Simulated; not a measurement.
CH7Si2Zn at 2 levels of theory: results, times and hardware

CH7Si2Zn (SMILES [SiH2+][CH2][Zn][SiH3]) has 11 atoms, and is taken here with a charge of +1 and with spin multiplicity 1. A run at the r²SCAN-D4/def2-SVP level (116 basis functions) needed 1.4 s, on 2 threads of an Intel Xeon 6975P-C (Granite Rapids). Every run below took under ten seconds.

Neighbour distances include: Zn–Si 2.41 Å, Zn–C 2.29 Å, Si–C 1.81 Å, Si–H 1.45 to 1.47 Å. Single points, run with an electronic-structure code. Hardware for each run: 2 threads of an Intel Xeon 6975P-C (Granite Rapids).

Method     Basis                     Energy (hartree)  HOMO–LUMO gap (eV)  Wall time  Notes
r²SCAN-D4  def2-SVP (116 functions)  −2399.82713       2.86                1.4 s      no search from other starts
HF         STO-3G (48 functions)     −2369.71589       –                   1.6 s

No ratio is drawn from the two times, since the runs differ in settings.

The r²SCAN-D4/def2-SVP run was launched with:
    dft run input.yaml --threads 2 --pin off --max-ram 4350MiB --events-out events.jsonl --progress --plain --runs-dir runs

Times are wall-clock times, each measured once on a host shared with other jobs, which makes it rough. The program was a development build of December 2026, and later builds may differ in speed. Unless noted, its times include a search for a lower state from other starts. The results hold for the settings shown, and need not be converged.
